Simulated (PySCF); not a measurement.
# The cost of calculations on CeN3H6

CeN3H6 has 10 atoms, and is taken here with a charge of −1 and with spin multiplicity 1. A run at the ωB97X level (103 basis functions) needed 7.1 s in PySCF, on 2 threads of an Arm Neoverse V1, building on an earlier run. Every run below took under ten seconds.

Neighbour distances: Ce–N 2.50 to 2.51 Å, N–H 1.03 Å. Single points with forces, run with PySCF 2.14.0. Settings: Ce lcecp-0-SVP with ECP48, N def2-SVP, H def2-SVP (103 functions); density fitting; 2 f electrons in the core, outside the multiplicity; started from an earlier run. Hardware for each run: 2 threads of an Arm Neoverse V1.

| Method | Energy (hartree) | HOMO–LUMO gap (eV) | Wall time |
| --- | --- | --- | --- |
| BLYP | −194.36305 | 1.75 | 6.4 s |
| ωB97X | −194.41150 | 7.05 | 7.1 s |

No cost ratio is given, because of a start from an earlier run. The highest filled level lies above zero in at least one run, where the extra charge is then held only by the finite basis.

The ωB97X run was launched with `OMP_NUM_THREADS=2 python run.py`.

Times are wall-clock times, each measured once on a host shared with other jobs, which makes it rough. Results belong to these settings; their convergence is not shown here.
